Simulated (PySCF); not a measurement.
# C5H5Cl2Hf at 2 levels of theory: results, times and hardware

C5H5Cl2Hf has 13 atoms, and is taken here with a charge of +1 and with spin multiplicity 1. A run at the ωB97X level (163 basis functions) finished in 34 s in PySCF, on 4 threads of an AMD EPYC (Zen 3), building on an earlier run.

Neighbour distances: Hf–Cl 2.31 Å, Hf–C 2.44 to 2.47 Å, C–C 1.41 to 1.43 Å, C–H 1.09 Å. Single points with forces, computed with PySCF 2.14.0. Settings: Hf def2-SVP with ECP60, C def2-SVP, H def2-SVP, Cl def2-SVP (163 functions); density fitting; started from an earlier run. Each one ran with 4 threads of an AMD EPYC (Zen 3).

| Method | Energy (hartree) | HOMO–LUMO gap (eV) | Wall time |
| --- | --- | --- | --- |
| HF | −1158.22724 | 9.75 | 11 s |
| ωB97X | −1161.39721 | 8.60 | 34 s |

No ratio is drawn from the two times, because of a start from an earlier run.

The ωB97X run was launched with `OMP_NUM_THREADS=4 python run.py`.

Each time is the wall time of a single run on a shared host, where other jobs can slow it. Results belong to these settings; their convergence is not shown here.
